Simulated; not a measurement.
# C5H9NOSi at 2 levels of theory: results, times and hardware

C5H9NOSi (SMILES COC1=CC(N)=C[SiH2]1) has 17 atoms, and is taken here as neutral and with spin multiplicity 1. A run at the r²SCAN-D4/def2-SVP level (161 basis functions) took 5.4 s, on 2 threads of an Arm Neoverse V1. Every run below took under ten seconds.

Neighbour distances include: Si–C 1.86 to 1.91 Å, C–O 1.35 to 1.41 Å, C–N 1.37 Å, C–C 1.34 to 1.46 Å. Single points, run with an electronic-structure code. Each run used 2 threads of an Arm Neoverse V1.

| Method | Basis | Energy (hartree) | HOMO–LUMO gap (eV) | Wall time | Notes |
| --- | --- | --- | --- | --- | --- |
| r²SCAN-D4 | def2-SVP (161 functions) | −614.83218 | 3.24 | 5.4 s | no search from other starts |
| HF | STO-3G (53 functions) | −605.40132 | – | 0.46 s |  |

No ratio is drawn from the two times, since the runs differ in settings.

The r²SCAN-D4/def2-SVP run was launched with `dft run input.yaml --threads 2 --pin off --max-ram 5220MiB --events-out events.jsonl --progress --plain --runs-dir runs`.

Times are wall-clock times, each measured once on a host shared with other jobs, which makes it rough. The times of the program are those of a development build of December 2026. Unless noted, its times include a search for a lower state from other starts. The results hold for the settings shown, and need not be converged.
